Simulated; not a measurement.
C12H15BF4OS: results and run times by method

C12H15BF4OS has 34 atoms, and is taken here with a charge of −1 and with spin multiplicity 2. A run at the PBE0-D4/def2-TZVP level (685 basis functions) took 6.0 s, on one NVIDIA H100 GPU and 2 threads of an AMD EPYC 7R13 (Zen 3). Every run below took under ten seconds.

Neighbour distances include: C–S 1.84 to 1.86 Å, B–F 1.37 to 1.46 Å, C–O 1.23 Å, C–C 1.40 to 1.53 Å. No bond of normal length joins BF4 and C12H15OS, which come within 1.94 Å. Single points, run with an electronic-structure code. Settings: no search from other starts; density fitting. Each one ran with one NVIDIA H100 GPU and 2 threads of an AMD EPYC 7R13 (Zen 3).

Method         Basis                      Energy (hartree)  Wall time  Notes
PBE-D4         def2-TZVP (685 functions)  −1363.35982       7.0 s      unrestricted; started from an earlier run
r²SCAN-D3(BJ)  cc-pVTZ (784 functions)    −1364.07522       6.0 s      restricted open-shell; also forces
HF             def2-TZVP (685 functions)  −1358.58687       5.5 s      unrestricted; started from an earlier run
PBE0-D4        def2-TZVP (685 functions)  −1363.43867       6.0 s      unrestricted

No ratio to PBE-D4/def2-TZVP is drawn for r²SCAN-D3(BJ)/cc-pVTZ or PBE0-D4/def2-TZVP, since the runs differ in settings. The highest filled level lies above zero in at least one run, where the extra charge is then held only by the finite basis. ⟨S²⟩ of the unrestricted determinant reaches 1.21, against 0.75 for a pure spin state.

The PBE0-D4/def2-TZVP run was launched with:
    dft run in.yaml --threads 2 --pin off --events-out ev --progress --plain --max-ram 31744MiB --backend cuda --devices 0, --max-vram 18GiB

Times are wall-clock times, each measured once on a host shared with other jobs, which makes it rough. Other jobs may have used the GPU too. The program was a development build of December 2026, and later builds may differ in speed. The results hold for the settings shown, and need not be converged.
